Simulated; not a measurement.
# How long does HSE06 take for Si48HO96?

The system is a supercell of composition Si48HO96 with a charge of −1 per cell. A run at the HSE06 level (145 atoms, 1×1×1 k mesh) finished in 2.9 min, on 8 threads of an Intel Xeon 6975P-C (Granite Rapids), building on an earlier run. Every run below took under five minutes.

Cell: 145 atoms, edges of 11.362, 14.372 and 14.189 Å, angles of 90°, 90° and 108.4°, 15.16 Å³ per atom. Single points with forces, run with an electronic-structure code. Settings: no spin polarisation. Each one ran with 8 threads of an Intel Xeon 6975P-C (Granite Rapids).
- PBE (plane waves to 420 eV with PAW (an earlier set); 2×2×2 shifted mesh; started from an earlier run; also populations and analysis of states): 89 s; gap 3.72 eV, largest force 0.029 eV/Å
- r²SCAN (plane waves to 500 eV with PAW (an earlier set); 1×1×1 mesh): 18 s; gap 4.01 eV, largest force 0.378 eV/Å
- HSE06 (plane waves to 420 eV with PAW (an earlier set); 1×1×1 mesh; started from an earlier run; also populations and analysis of states): 2.9 min; gap 4.94 eV, largest force 0.451 eV/Å

No ratio to PBE is drawn for r²SCAN or HSE06, since the runs differ in settings.

The HSE06 run was launched with `dft run input.yaml --threads 8 --pin off --max-ram 19783MiB --backend cpu --events-out ev --progress --plain --runs-dir out`.

Each time is the wall time of a single run on a shared host, where other jobs can slow it. The program was a development build of December 2026, and later builds may differ in speed. Gaps lie between the cell's highest filled and lowest empty level on the k mesh. The results hold for the settings shown, and need not be converged.
